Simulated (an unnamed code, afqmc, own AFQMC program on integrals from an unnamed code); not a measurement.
# How long does AFQMC/HF take for SiNH2?

SiNH2 has 4 atoms, and is taken here as neutral and with spin multiplicity 2. A run at the AFQMC/HF/cc-pVTZ level (92 basis functions) finished in 87 s in afqmc, on one NVIDIA H100 GPU and 2 threads of an AMD EPYC 7R13 (Zen 3), building on an earlier run.

Neighbour distances: Si–N 1.71 Å, N–H 1.01 Å. The geometry need not be a minimum. Single points, run with the unnamed code.

| Method | Basis | Energy (hartree) | Correlation energy (hartree) | Hardware | Notes |
| --- | --- | --- | --- | --- | --- |
| PBE | cc-pVDZ (42 functions) | −345.18676 | – | 1 thread, Arm Neoverse V1 | unrestricted |
| B97M-V | cc-pVDZ (42 functions) | −345.31700 | – | 1 thread, Arm Neoverse V1 | unrestricted |
| r²SCAN | cc-pVDZ (42 functions) | −345.34328 | – | 1 thread, Arm Neoverse V1 | unrestricted |
| HF | cc-pVDZ (42 functions) | −344.51884 | – | 1 thread, Arm Neoverse V1 | unrestricted |
| B3LYP | cc-pVDZ (42 functions) | −345.42327 | – | 1 thread, Arm Neoverse V1 | unrestricted |
| PBE0 | cc-pVDZ (42 functions) | −345.21687 | – | 1 thread, Arm Neoverse V1 | unrestricted |
| ωB97M-V | cc-pVDZ (42 functions) | −345.36058 | – | 1 thread, Arm Neoverse V1 | unrestricted |
| B2PLYP | cc-pVDZ (42 functions) | −345.22205 | – | 1 thread, Arm Neoverse V1 | 6 frozen orbitals; unrestricted |
| RPA@PBE | cc-pVDZ (42 functions) | −344.90843 | −0.40666 | 1 thread, Arm Neoverse V1 | 6 frozen orbitals; unrestricted |
| SC-NEVPT2(3,3) | cc-pVTZ (92 functions) | −344.84813 | – | 1 × NVIDIA H100 + 2 threads, AMD EPYC 7R13 (Zen 3) | frozen core; restricted open-shell |
| CCSD(T) | cc-pVDZ (42 functions) | −344.79018 | −0.27134 | 1 thread, Arm Neoverse V1 | 6 frozen orbitals; unrestricted |
| CCSD(T) | def2-QZVPP (187 functions) | −344.91462 | −0.35014 | 4 threads, Arm Neoverse V2 | 6 frozen orbitals; unrestricted |
| CCSDT(Q) | cc-pVDZ (42 functions) | −344.79164 | −0.27280 | 1 thread, Arm Neoverse V1 | 6 frozen orbitals; unrestricted |

No ratio to PBE/cc-pVDZ is drawn for the higher levels, because of different hardware or settings or searches for a lower state. CCSDT(Q)/cc-pVDZ lies 1.46 millihartree below CCSD(T)/cc-pVDZ.

The geometry is the same as above. Single points, run with afqmc (an in-house AFQMC program). Settings: unrestricted; 11 correlated electrons; integrals made beforehand.

| Method | Basis | Energy (hartree) | Wall time | Hardware | Notes |
| --- | --- | --- | --- | --- | --- |
| AFQMC/HF | cc-pVDZ (42 functions) | −344.79469 | 3.4 min | 1 thread, Intel Xeon Platinum 8488C (Sapphire Rapids) | phaseless, with the HF trial state; statistical error 2.95 millihartree |
| AFQMC/HF | cc-pVTZ (92 functions) | −344.88746 | 87 s | 1 × NVIDIA H100 + 2 threads, AMD EPYC 7R13 (Zen 3) | phaseless, with the HF trial state; statistical error 1.31 millihartree |

No ratio is drawn from the two times, since the runs differ in hardware and settings.

Another geometry was used too. Neighbour distances: Si–N 1.73 Å, N–H 1.00 Å. Single points, computed with the unnamed code. Settings: cc-pVDZ (42 functions). Hardware for each run: 1 thread of an Arm Neoverse V2.

| Method | Energy (hartree) | Correlation energy (hartree) | Notes |
| --- | --- | --- | --- |
| PBE | −345.18627 | – | unrestricted |
| MP2 | −344.76568 | −0.25189 | no frozen orbitals; restricted open-shell |

The AFQMC/HF/cc-pVTZ run was launched with `afqmc ham --method phaseless --trial hf --walkers 600 --populations 10 --least-time 40 --time-step 0.005 --steps-per-block 20 --equilibration-blocks 112 --max-blocks 4000 --target-error 0.001 --factor-cut 1e-05 --start spin_pure --seed 2327 --taylor-order 6`.

Times are wall-clock times, each measured once on a host shared with other jobs, which makes it rough. Other jobs may have used the GPU too. The results hold for the settings shown, and need not be converged.
